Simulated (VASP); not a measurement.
Timings for Ca3MgO4: PBEsol and HSE06

The system is a periodic cell of composition Ca3MgO4. A run at the HSE06 level (64 atoms, 1×1×1 k mesh) needed 9.6 min in VASP, on one NVIDIA H100 GPU and 4 MPI ranks on an AMD EPYC 7R13 (Zen 3).

Cell: 64 atoms, edges of 9.282 Å, angles of 90°, 12.50 Å³ per atom. Single points with forces and stress, run with VASP 6.6.1. Settings: no spin polarisation.

Method  Basis                       k mesh         Gap (eV)  Pressure (GPa)  Largest force (eV/Å)  Wall time  Hardware                                              Notes
PBEsol  PAW (Ca_sv, Mg, O), 600 eV  1×1×1 shifted  5.70      0.4             0.056                 15 min     1 MPI rank, Intel Xeon (Emerald Rapids)
HSE06   PAW (Ca_sv, Mg, O), 520 eV  1×1×1          5.68      3.9             0.194                 9.6 min    1 × NVIDIA H100 + 4 MPI ranks, AMD EPYC 7R13 (Zen 3)  PRECFOCK = Fast; also fields on a grid

No ratio is drawn from the two times, since the runs differ in hardware and settings. The time of HSE06 includes a first step with PBE, which took 2.4 min.

Each step of the HSE06 run was launched with:
    mpirun -np 4 vasp_gam > vasp.out

Times are wall-clock times, each measured once on a shared host, where other jobs can slow it. Other jobs may have used the GPU too. Gaps are read on the k mesh, which can miss the band edges. The results hold for the settings shown, and need not be converged.
